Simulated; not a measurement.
Timings for AlN3H6: PBE, CCSD(T) and more

AlN3H6 has 10 atoms, and is taken here with a charge of +1 and with spin multiplicity 2. A run at the CCSD(T)/def2-TZVPP level (219 basis functions) finished in 3.9 min, on 4 threads of an Arm Neoverse V1. Every run below took under five minutes.

Neighbour distances: Al–N 1.77 Å, N–H 1.01 Å. Single points, run with an electronic-structure code. Settings: unrestricted. Each run used 4 threads of an Arm Neoverse V1.

Method     Basis                       Energy (hartree)  Correlation energy (hartree)  Wall time  Notes
PBE-D4     def2-TZVPP (219 functions)  −409.85515        –                             8.5 s
r²SCAN-D4  def2-TZVPP (219 functions)  −410.07189        –                             26 s
B3LYP-D4   def2-TZVPP (219 functions)  −410.21865        –                             12 s
PBE0-D4    def2-TZVPP (219 functions)  −409.87194        –                             12 s
ωB97M-V    def2-TZVPP (219 functions)  −410.07863        –                             3.1 min
B2PLYP     def2-TZVPP (219 functions)  −409.92592        –                             32 s       8 frozen orbitals
MP2        def2-QZVPP (421 functions)  −409.40714        −0.71912                      72 s       8 frozen orbitals
CCSD(T)    def2-TZVPP (219 functions)  −409.40604        −0.73364                      3.9 min    8 frozen orbitals

No ratio to PBE-D4/def2-TZVPP is drawn for the higher levels, because of different settings or searches for a lower state.

The CCSD(T)/def2-TZVPP run was launched with:
    dft run in.yaml --threads 4 --pin off --events-out ev --progress --plain --max-ram 10444MiB

Each time is the wall time of a single run on a shared host, where other jobs can slow it. The program was a development build of December 2026, and later builds may differ in speed. Unless noted, its times include a search for a lower state from other starts. Results belong to these settings; their convergence is not shown here.
